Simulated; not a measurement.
What r²SCAN and CCSD(T) cost for C4H5BF2O2

C4H5BF2O2 (SMILES O=C(O)C1(B(F)F)CC1) has 14 atoms, and is taken here as neutral and with spin multiplicity 1. A run at the CCSD(T)/def2-SVP level (151 basis functions) finished in 61 s, on 4 threads of an Arm Neoverse V1.

Neighbour distances include: C–O 1.21 to 1.34 Å, B–F 1.32 to 1.33 Å, C–C 1.47 to 1.55 Å, B–C 1.55 Å. Single points, computed with an electronic-structure code. Each run used 4 threads of an Arm Neoverse V1.

Method   Basis                       Energy (hartree)  Correlation energy (hartree)  Wall time  Notes
MP2      def2-TZVPP (349 functions)  −529.72516        −1.69766                      11 s       9 frozen orbitals
CCSD(T)  def2-SVP (151 functions)    −528.81995        −1.42119                      61 s       9 frozen orbitals

No cost ratio is given, since the runs differ in settings.

Another geometry was used too. Neighbour distances include: C–O 1.20 to 1.34 Å, B–F 1.31 to 1.32 Å, C–C 1.47 to 1.53 Å, B–C 1.56 Å. Single point, run with an electronic-structure code. Settings: def2-SVP (151 functions); no search from other starts. r²SCAN-D4 took 2.3 s on 4 threads of an Arm Neoverse V1. Result: energy −529.88946 hartree.

The CCSD(T)/def2-SVP run was launched with:
    dft run input.yaml --threads 4 --pin off --max-ram 7830MiB --events-out events.jsonl --progress --plain --runs-dir runs

Times are wall-clock times, each measured once on a host shared with other jobs, which makes it rough. The times of the program are those of a development build of December 2026. Unless noted, its times include a search for a lower state from other starts. The results hold for the settings shown, and need not be converged.
